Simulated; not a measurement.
# C4H4N2O3 at 2 levels of theory: results, times and hardware

C4H4N2O3 (SMILES COc1nc(C=O)no1) has 13 atoms, and is taken here as neutral and with spin multiplicity 1. A run at the r²SCAN-D4/def2-SVP level (146 basis functions) finished in 2.0 s, on 4 threads of an Arm Neoverse V1.

Neighbour distances include: N–O 1.36 Å, C–O 1.20 to 1.43 Å, C–N 1.30 to 1.36 Å, C–C 1.47 Å. Single points, computed with an electronic-structure code. Each one ran with 4 threads of an Arm Neoverse V1.

| Method | Basis | Energy (hartree) | Wall time | Notes |
| --- | --- | --- | --- | --- |
| r²SCAN-D4 | def2-SVP (146 functions) | −489.31786 | 2.0 s | no search from other starts |
| HF | STO-3G (49 functions) | −480.89948 | 0.22 s |  |

No cost ratio is given, since the runs differ in settings.

The r²SCAN-D4/def2-SVP run was launched with `dft run input.yaml --threads 4 --pin off --max-ram 7830MiB --events-out events.jsonl --progress --plain --runs-dir runs`.

Each time is the wall time of a single run on a host shared with other jobs, which makes it rough. The times of the program are those of a development build of December 2026. Unless noted, its times include a search for a lower state from other starts. Results belong to these settings; their convergence is not shown here.
